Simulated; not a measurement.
# How long does r²SCAN take for KPt2Se3?

The system is a crystal of composition KPt2Se3. A relaxation of the atoms at the r²SCAN level (12 atoms, 5×5×5 k mesh) finished in 4.5 min, on 2 threads of an Arm Neoverse V1, building on an earlier run. Every run below took under ten minutes.

Starting cell: 12 atoms, space group R-3m, edges of 7.192, 7.192 and 7.752 Å, angles of 62.4°, 117.6° and 120°, 24.44 Å³ per atom. Relaxation of the atoms, computed with an electronic-structure code. Further output: DOS, Bader charges, populations and fields on a grid. Settings: plane waves to 500 eV with PAW; a 5×5×5 k mesh; no spin polarisation; started from an earlier run. r²SCAN took 4.5 min on 2 threads of an Arm Neoverse V1. Result: gap 1.33 eV.

Starting cell: 12 atoms, space group R-3m, edges of 7.787 Å, angles of 57°, 25.88 Å³ per atom. Relaxation of cell and atoms, computed with an electronic-structure code. Settings: plane waves to 420 eV with PAW; a 6×6×6 k mesh; no spin polarisation. PBE-D3(BJ) took 7.7 min on 1 thread of an Arm Neoverse V1. Result: relaxed volume 24.66 Å³/atom, gap 0.78 eV.

The r²SCAN run was launched with `dft run input.yaml --threads 2 --pin off --max-ram 3584MiB --backend cpu --events-out ev --progress --plain --runs-dir out`.

Each time is the wall time of a single run on a shared host, where other jobs can slow it. The program was a development build of December 2026, and later builds may differ in speed. Gaps are read on the k mesh, which can miss the band edges. The results hold for the settings shown, and need not be converged.
